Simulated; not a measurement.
CH4OSSi at 2 levels of theory: results, times and hardware

CH4OSSi has 8 atoms, and is taken here with a charge of +1 and with spin multiplicity 2. A run at the ωB97X-V/aug-cc-pVDZ level (136 basis functions) took 2.1 min, on 2 threads of an Arm Neoverse V2. Every run below took under five minutes.

Neighbour distances include: Si–S 2.08 Å, Si–O 1.63 Å, C–S 1.89 Å, Si–C 1.83 Å. Single points with forces, run with an electronic-structure code. Each one ran with 2 threads of an Arm Neoverse V2.

Method   Basis                        Energy (hartree)  Wall time  Notes
r²SCAN   def2-mTZVPP (117 functions)  −804.64419        12 s       restricted open-shell; density fitting; scalar-relativistic
ωB97X-V  aug-cc-pVDZ (136 functions)  −802.98936        2.1 min    unrestricted

No cost ratio is given, since the runs differ in settings.

The ωB97X-V/aug-cc-pVDZ run was launched with:
    dft run in.yaml --threads 2 --pin off --events-out ev --progress --plain --max-ram 4352MiB

Times are wall-clock times, each measured once on a shared host, where other jobs can slow it. The program was a development build of December 2026, and later builds may differ in speed. Unless noted, its times include a search for a lower state from other starts. Results belong to these settings; their convergence is not shown here.
